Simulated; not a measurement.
# Timings for CH8BNO2Si: PBE, CCSD(T) and more

CH8BNO2Si (SMILES COB(N)O[SiH3]) has 14 atoms, and is taken here as neutral and with spin multiplicity 1. A run at the CCSD(T)/def2-TZVPP level (309 basis functions) finished in 6.5 s, on one NVIDIA H100 GPU and 2 threads of an AMD EPYC 7R13 (Zen 3).

Neighbour distances include: Si–O 1.63 Å, C–O 1.41 Å, B–O 1.37 to 1.38 Å, B–N 1.41 Å. Single points, computed with an electronic-structure code. Each one ran with one NVIDIA H100 GPU and 2 threads of an AMD EPYC 7R13 (Zen 3).

| Method | Basis | Energy (hartree) | Correlation energy (hartree) | HOMO–LUMO gap (eV) | Dipole (D) | Wall time | Notes |
| --- | --- | --- | --- | --- | --- | --- | --- |
| PBE-D4 | def2-TZVPP (309 functions) | −562.28396 | – | 5.33 | 0.67 | 5.5 s | also forces |
| r²SCAN-D4 | def2-TZVPP (309 functions) | −562.59008 | – | 6.12 | 0.66 | 4.1 s | also forces |
| B3LYP-D4 | def2-TZVPP (309 functions) | −562.81291 | – | 7.17 | 0.70 | 7.0 s | also forces |
| PBE0-D4 | def2-TZVPP (309 functions) | −562.33341 | – | 7.65 | – | 3.2 s |  |
| ωB97X-V | def2-TZVPP (309 functions) | −562.63081 | – | 12.07 | – | 7.5 s |  |
| B2PLYP | def2-TZVPP (309 functions) | −562.43961 | – | – | – | 6.0 s | 10 frozen orbitals |
| MP2 | def2-QZVPP (595 functions) | −561.81515 | −1.15509 | – | – | 13 s | 10 frozen orbitals |
| CCSD(T) | def2-TZVPP (309 functions) | −561.79866 | −1.16146 | – | – | 6.5 s | 10 frozen orbitals |

No ratio to PBE-D4/def2-TZVPP is drawn for the higher levels, because of different settings or a GPU on a shared host.

The CCSD(T)/def2-TZVPP run was launched with `dft run in.yaml --threads 2 --pin off --events-out ev --progress --plain --max-ram 32768MiB --backend cuda --devices 0, --max-vram 18GiB`.

Times are wall-clock times, each measured once on a shared host, where other jobs can slow it. Other jobs may have used the GPU too. The times of the program are those of a development build of December 2026. Unless noted, its times include a search for a lower state from other starts. The results hold for the settings shown, and need not be converged.
